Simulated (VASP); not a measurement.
# BP (F-43m) in VASP: settings compared, part 2 of 2

VASP 6.6.1.

## (5) Elastic constants, LDA

This run uses another cell than the first one, of 11.68 Å³/atom, 0.909 times its volume.

File INCAR:

```
PREC = Accurate
ENCUT = 600
EDIFF = 1E-8
ISMEAR = 0
SIGMA = 0.01
LREAL = False
LASPH = True
NELM = 100
ALGO = Normal
ISIF = 3
LWAVE = False
LCHARG = False
GGA = CA
IBRION = 6
NFREE = 2
POTIM = 0.015
NSW = 1
```

File KPOINTS:

```
regular mesh
0
Gamma
  7 7 7
```

File POSCAR:

```
BP
1.0
    0.0000000000      2.2690000000      2.2690000000
    2.2690000000      0.0000000000      2.2690000000
    2.2690000000      2.2690000000      0.0000000000
P B
1 1
Direct
    0.7500000000      0.7500000000      0.7500000000
    0.0000000000      0.0000000000      0.0000000000
```

Potentials or basis: VASP PAW LDA potentials, release 64 (P, B).

The run is started by

```sh
> cat potpaw_LDA.64/P/POTCAR potpaw_LDA.64/B/POTCAR > POTCAR
> mpirun -np 1 vasp_std > vasp.out
```

Run time: 2.9 min. Hardware: 1 thread of Intel Xeon 6975P-C (Granite Rapids), shared host; peak memory 0.17 GiB.

Results (log left out):

```
Elastic constants C11, C12, C44                         : 333, 67, 183 GPa
Voigt bulk modulus                                      : 155 GPa
Highest phonon frequency at Γ, LO-TO splitting left out : 794 cm⁻¹
```

Phonon frequencies in cm⁻¹ (negative: imaginary):
```
              q point        frequencies
(0.000, 0.000, 0.000)  0 0 0 794 794 794
```

Elastic tensor in Voigt notation (GPa, in the Cartesian axes of the cell as first typed):
```
333  67  67   0   0   0
 67 333  67   0   0   0
 67  67 333   0   0   0
  0   0   0 183   0   0
  0   0   0   0 183   0
  0   0   0   0   0 183
```

Clamped-ion elastic tensor (GPa):
```
333  67  67   0   0   0
 67 333  67   0   0   0
 67  67 333   0   0   0
  0   0   0 200   0   0
  0   0   0   0 200   0
  0   0   0   0   0 200
```

Note on the elastic constants: the cell is under a tension of 5.3 GPa (a pressure of −5.3 GPa), the mean of the first three numbers on OUTCAR's first "in kB" line. That line isn't among those quoted here. With IBRION = 6, VASP's tables follow a convention in which the nine constants of the upper-left block (C11, C12, …, C33) lack the cell's pressure, while stability, moduli and sound speeds follow from the slopes of stress against strain, which include it. So 5.3 GPa was taken from those nine, and the others, such as C44, are unchanged. That makes C11 333 GPa in place of 338, and the Voigt bulk modulus 155 GPa in place of 161.

Caveat: the cell is under stress, which shifts elastic constants.

## (6) Surface energy, PBE

File INCAR.step1:

```
SYSTEM = BP
  PREC = Accurate
  ENCUT = 420
  EDIFF = 1E-6
  ISMEAR = 0
  SIGMA = 0.05
  LREAL = .FALSE.
  LASPH = .TRUE.
  ALGO = Normal
  NELM = 120
  LWAVE = .FALSE.
  LCHARG = .FALSE.
  GGA = PE
  KPAR = 8
```

File KPOINTS.step1:

```
Automatic mesh
0
Gamma
  6 4 33
  0 0 0
```

File POSCAR.step1:

```
BP
1.0
    3.2148001460      0.0000000000      0.0000000000
    0.0000000000      4.5464139668      0.0000000000
    1.6074000730      2.2732069834      1.6074000730
P B
1 1
Direct
    0.5000000000      0.7500000000      0.0000000000
    0.0000000000      0.0000000000      0.0000000000
```

File INCAR.step2:

```
SYSTEM = BP
  PREC = Accurate
  ENCUT = 420
  EDIFF = 1E-6
  ISMEAR = 0
  SIGMA = 0.05
  LREAL = .FALSE.
  LASPH = .TRUE.
  ALGO = Normal
  NELM = 120
  LWAVE = .FALSE.
  LCHARG = .FALSE.
  GGA = PE
  KPAR = 8
  LVHAR = .TRUE.
  LVACPOTAV = .TRUE.
  LDIPOL = .TRUE.
  IDIPOL = 3
  DIPOL = 0.5 0.5 0.5
```

File KPOINTS.step2:

```
Automatic mesh
0
Gamma
  6 4 1
  0 0 0
```

File POSCAR.step2:

```
BP
1.0
    3.2148001460      0.0000000000      0.0000000000
    0.0000000000      4.5464139668      0.0000000000
    0.0000000000      0.0000000000     18.4296002932
P B
5 5
Direct
    0.7500000000      0.0000000000      0.3255632192
    0.2500000000      0.5000000000      0.4127816096
    0.7500000000      0.0000000000      0.5000000000
    0.2500000000      0.5000000000      0.5872183904
    0.7500000000      0.0000000000      0.6744367808
    0.2500000000      0.2500000000      0.3255632192
    0.7500000000      0.7500000000      0.4127816096
    0.2500000000      0.2500000000      0.5000000000
    0.7500000000      0.7500000000      0.5872183904
    0.2500000000      0.2500000000      0.6744367808
```

Potentials or basis: VASP PAW PBE potentials, release 64 (P, B).

The run is started by

```sh
> cat potpaw_PBE.64/P/POTCAR potpaw_PBE.64/B/POTCAR > POTCAR
> cp INCAR.step1 INCAR
> cp KPOINTS.step1 KPOINTS
> cp POSCAR.step1 POSCAR
> mpirun -np 8 vasp_std > vasp.out
> rm WAVECAR CHG
> cp INCAR.step2 INCAR
> cp KPOINTS.step2 KPOINTS
> cp POSCAR.step2 POSCAR
> mpirun -np 8 vasp_std > vasp.out
```

OUTCAR:

```text
SYSTEM = BP
   PREC = Accurate
   ENCUT = 420
   EDIFF = 1E-6
   ISMEAR = 0
   LREAL = .FALSE.
   LASPH = .TRUE.
   NELM = 120
   GGA = PE

 Found     12 irreducible k-points:

 Following reciprocal coordinates:
            Coordinates               Weight
  0.000000  0.000000  0.000000      1.000000
  0.166667  0.000000  0.000000      2.000000
  0.333333  0.000000  0.000000      2.000000
  0.500000  0.000000  0.000000      1.000000
  0.000000  0.250000  0.000000      2.000000
  0.166667  0.250000  0.000000      4.000000
   k-points           NKPTS =     12   k-points in BZ     NKDIM =     12   number of bands    NBANDS=     26
   number of dos      NEDOS =    301   number of ions     NIONS =     10
   total plane-waves  NPLWV =  90720
   dimension x,y,z NGX =    24 NGY =   30 NGZ =  126
   dimension x,y,z NGXF=    48 NGYF=   60 NGZF=  252
   ions per type =               5   5
   NGX,Y,Z   is equivalent  to a cutoff of  12.41, 10.97, 11.37 a.u.
   NGXF,Y,Z  is equivalent  to a cutoff of  24.82, 21.94, 22.73 a.u.
 SYSTEM =  BP
   PREC   = accura    normal or accurate (medium, high low for compatibility)
   ISTART =      0    job   : 0-new  1-cont  2-samecut
   ICHARG =      2    charge: 1-file 2-atom 10-const
   ISPIN  =      1    spin polarized calculation?
   LNONCOLLINEAR =      F non collinear calculations
   LSORBIT =      F    spin-orbit coupling
   LASPH  =      T    aspherical Exc in radial PAW
   ENCUT  =  420.0 eV  30.87 Ry    5.56 a.u.   5.37  7.60 30.80*2*pi/ulx,y,z
   NELM   =    120;   NELMIN=  2; NELMDL= -5     # of ELM steps
   EDIFF  = 0.1E-05   stopping-criterion for ELM
   LREAL  =      F    real-space projection
   EDIFFG = 0.1E-04   stopping-criterion for IOM
   NSW    =      0    number of steps for IOM
   IBRION =     -1    ionic relax: 0-MD 1-quasi-New 2-CG
   NFREE  =      0    steps in history (QN), initial steepest desc. (CG)
   ISIF   =      2    stress and relaxation
   ISYM   =      2    0-nonsym 1-usesym 2-fastsym
   POTIM  = 0.5000    time-step for ionic-motion
   TEBEG  =    0.0;   TEEND  =   0.0 temperature during run

   SCALEE = 1.0000    scale energy and forces
   PSTRESS=    0.0 pullay stress
   NELECT =      40.0000    total number of electrons
   NUPDOWN=      -1.0000    fix difference up-down
   EMIN   =  10.00;   EMAX   =-10.00  energy-range for DOS
   EFERMI =   0.00;   METHOD = LEGACY
   ISMEAR =     0;   SIGMA  =   0.05  broadening in eV -4-tet -1-fermi 0-gaus
   EFERMI_NEDOS =   21; number of points for ismear=-14 and -15
   IALGO  =     38    algorithm
   IMIX   =      4    mixing-type and parameters
     AMIX     =   0.40;   BMIX     =  1.00
     AMIX_MAG =   1.60;   BMIX_MAG =  1.00
  volume/ion in A,a.u.               =      26.94       181.78
  Fermi-wavevector in a.u.,A,eV,Ry     =   0.866926  1.638252 10.225597  0.751560
  Thomas-Fermi vector in A             =   1.985385
   LORBIT       =      0    0 simple, 1 ext, 2 COOP (PROOUT), +10 PAW based schemes
   GGA     = PE    functional components
   LHFCALC =     F    Hartree Fock is set to
   AEXX    =    0.0000 exact exchange contribution
   IVDW    =     0    specifies the selected vdW correction
   LEPSILON=     F    determine dielectric tensor
   LRPA    =     F    only Hartree local field effects (RPA)

   CSHIFT  =0.1000    complex shift for real part using Kramers Kronig

   OMEGAMAX=  -1.0    maximum frequency
 non-spin polarized calculation
 Gauss-broadening in eV      SIGMA  =   0.05
  energy-cutoff  :      420.00
  volume of cell :      269.36
 maximum number of plane-waves:      5299
 NGX is ok and might be reduce to    24
   NGX = 11   NGY = 15   NGZ = 61

 added-field ion interaction         -0.000000 eV  (added to PSCEN)

 number of electron      39.9999993 magnetization

 DIPCOR: dipole corrections for dipol
 direction  3 min pos     1,
 dipolmoment           0.000000      0.000000      0.000000 electrons x Angstroem
 Tr[quadrupol]       -85.220203

 energy correction for charged system         0.000000 eV

 dipol+quadrupol energy correction           -0.000000 eV

 added-field ion interaction          0.000000 eV  (added to PSCEN)

 Free energy of the ion-electron system (eV)
  ---------------------------------------------------
  ext. energy  EPLUGINS =         0.00000000
  ---------------------------------------------------
  free energy    TOTEN  =       -59.50233820 eV

  energy without entropy =      -59.49716670  energy(sigma->0) =      -59.49975245

 E-fermi :   0.2593     XC(G=0):  -5.7484

 val. band max:        0.2413603503   @ k =   0.5000   0.0000   0.0000
 cond. band min:       0.2791073079   @ k =   0.5000   0.2500   0.0000
 fundamental gap:      0.0377469576
 Fermi energy:         0.2592687533

 k-point     1 :       0.0000    0.0000    0.0000
  band No.  band energies     occupation
      1     -14.8167      2.00000
      2     -13.5525      2.00000
      3     -11.8561      2.00000
      4     -10.3762      2.00000
      5     -10.1971      2.00000
      6      -8.1308      2.00000
[... 18 lines left out ...]
     25       3.4649      0.00000
     26       3.9804      0.00000

 k-point     2 :       0.1667    0.0000    0.0000
  band No.  band energies     occupation
      1     -14.4873      2.00000
      2     -13.2280      2.00000
      3     -11.5431      2.00000
      4     -10.1173      2.00000
      5     -10.0776      2.00000
      6      -7.9772      2.00000
[... 18 lines left out ...]
     25       4.1427      0.00000
     26       4.4505      0.00000

 k-point     3 :       0.3333    0.0000    0.0000
  band No.  band energies     occupation
      1     -13.5232      2.00000
      2     -12.2853      2.00000
      3     -10.7444      2.00000
      4     -10.3702      2.00000
      5      -9.7332      2.00000
      6      -7.6142      2.00000
[... 18 lines left out ...]
     25       3.9283      0.00000
     26       4.0190      0.00000

 k-point     4 :       0.5000    0.0000    0.0000
  band No.  band energies     occupation
      1     -12.1061      2.00000
      2     -11.9641      2.00000
      3     -11.0866      2.00000
      4     -10.5674      2.00000
      5      -9.7367      2.00000
      6      -7.8618      2.00000
[... 18 lines left out ...]
     25       3.0568      0.00000
     26       3.4508      0.00000

 k-point     5 :       0.0000    0.2500    0.0000
  band No.  band energies     occupation
      1     -14.4510      2.00000
      2     -13.2244      2.00000
      3     -11.8224      2.00000
      4     -11.5189      2.00000
      5     -10.9949      2.00000
      6      -7.5059      2.00000
[... 18 lines left out ...]
     25       4.0049      0.00000
     26       4.3837      0.00000

 k-point     6 :       0.1667    0.2500    0.0000
  band No.  band energies     occupation
      1     -14.1270      2.00000
      2     -12.9051      2.00000
      3     -11.5537      2.00000
      4     -11.2295      2.00000
      5     -10.7211      2.00000
      6      -7.3158      2.00000
[... 18 lines left out ...]
     25       4.1277      0.00000
     26       4.8512      0.00000

 [... further k-points ...]
[... 5 lines left out ...]
  --------------------------------------------------------------------------------------
  -------------------------------------------------------------------------------------
  Total       -3.0762622     -3.4067611     -2.6110582      0.0000000      0.0000000      0.0000000
  in kB      -18.2976392    -20.2634500    -15.5306012      0.0000000      0.0000000      0.0000000
  external PRESSURE =     -18.0305635 kB  Pullay stress =       0.0000000 kB

 VOLUME and BASIS-vectors are now :
 -----------------------------------------------------------------------------
  energy-cutoff  :      420.00
  volume of cell :      269.36
      direct lattice vectors                 reciprocal lattice vectors
     3.214800146  0.000000000  0.000000000     0.311061327  0.000000000  0.000000000
     0.000000000  4.546413967  0.000000000     0.000000000  0.219953574  0.000000000
     0.000000000  0.000000000 18.429600293     0.000000000  0.000000000  0.054260537

 POSITION                                       TOTAL-FORCE (eV/Angst)
 -----------------------------------------------------------------------------------
      2.41110      0.00000      6.00000         0.000000      1.307625     -1.538995
      0.80370      2.27321      7.60740         0.000000      0.783274     -1.205563
      2.41110      0.00000      9.21480         0.000000      0.058971      0.000000
      0.80370      2.27321     10.82220         0.000000      0.783274      1.205563
      2.41110      0.00000     12.42960         0.000000      1.307625      1.538995
      0.80370      1.13660      6.00000         0.000000     -1.897404      2.349084
      2.41110      3.40981      7.60740         0.000000      0.060906      0.392074
      0.80370      1.13660      9.21480         0.000000     -0.567773      0.000000
      2.41110      3.40981     10.82220         0.000000      0.060906     -0.392074
      0.80370      1.13660     12.42960         0.000000     -1.897404     -2.349084
 -----------------------------------------------------------------------------------
    total drift:                                0.000000     -0.000076      0.000000

  FREE ENERGIE OF THE ION-ELECTRON SYSTEM (eV)
  ---------------------------------------------------
  free  energy   TOTEN  =       -59.5023382010 eV

  energy  without entropy=      -59.4971667003  energy(sigma->0) =      -59.49975245

 vacuum level on the upper side and lower side of the slab         5.515         5.515
```

Wall time 22 s (8 MPI ranks of AMD EPYC 9R45 (Zen 5), shared host); peak memory 0.32 GiB.

The run converged, but some of its settings lie outside the range that counts as converged, so its numbers aren't taken as properties of the crystal.

Results:

```yaml
Free_energy: -59.5023 eV
Largest_force: 3.020 eV/Å
Band_gap_on_the_k_mesh: none (metal or under the smearing width)
Work_function_of_the_upper_face: 5.26 eV
Work_function_of_the_lower_face: 5.26 eV
```
